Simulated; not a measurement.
# CHPSnTe: results and run times by method

CHPSnTe (SMILES C1=[P]2=[Te+2]1[Sn-2]2) has 5 atoms, and is taken here as neutral and with spin multiplicity 1. A run at the r²SCAN-D4/def2-SVP level (89 basis functions) finished in 3.0 s, on 1 thread of an Arm Neoverse V2. Every run below took under ten seconds.

Neighbour distances include: Sn–Te 2.75 Å, P–Te 2.56 Å, Sn–P 2.49 Å, C–Te 2.20 Å. Single points, computed with an electronic-structure code. Hardware for each run: 1 thread of an Arm Neoverse V2.

| Method | Basis | Energy (hartree) | Wall time | Notes |
| --- | --- | --- | --- | --- |
| r²SCAN-D4 | def2-SVP (89 functions) | −862.31358 | 3.0 s | no search from other starts; core potential |
| HF | STO-3G (69 functions) | −12885.21192 | 2.9 s |  |

No ratio is drawn from the two times, since the runs differ in settings.

The r²SCAN-D4/def2-SVP run was launched with `dft run input.yaml --threads 1 --pin off --max-ram 2610MiB --events-out events.jsonl --progress --plain --runs-dir runs`.

Times are wall-clock times, each measured once on a host shared with other jobs, which makes it rough. The times of the program are those of a development build of December 2026. Unless noted, its times include a search for a lower state from other starts. Results belong to these settings; their convergence is not shown here.
